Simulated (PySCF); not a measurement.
# C6H8P: results and run times by method

C6H8P (SMILES Cc1ccc(C)[p-]1) has 15 atoms, and is taken here with a charge of −1 and with spin multiplicity 1. An NMR calculation at the PBE0/pcSseg-1 level (166 basis functions) took 24 s in PySCF, on 1 thread of an Arm Neoverse V1. Every run below took under five minutes.

Neighbour distances: C–P 1.76 Å, C–C 1.38 to 1.50 Å, C–H 1.09 to 1.10 Å. NMR calculations, computed with PySCF 2.14.0 (with in-house routines). Settings: density fitting. Each run used 1 thread of an Arm Neoverse V1.

| Method | Basis | Mean C shielding (ppm) | Mean H shielding (ppm) | HOMO–LUMO gap (eV) | Wall time | Notes |
| --- | --- | --- | --- | --- | --- | --- |
| OPBE | Sadlej pVTZ (248 functions) | 108.8 | 28.18 | 1.95 | 75 s |  |
| PBE0 | pcSseg-1 (166 functions) | 93.7 | 28.24 | 5.81 | 24 s | also field gradients and fields on a grid |

No ratio is drawn from the two times, since the runs differ in settings.

Each time is the wall time of a single run on a host shared with other jobs, which makes it rough. The results hold for the settings shown, and need not be converged.
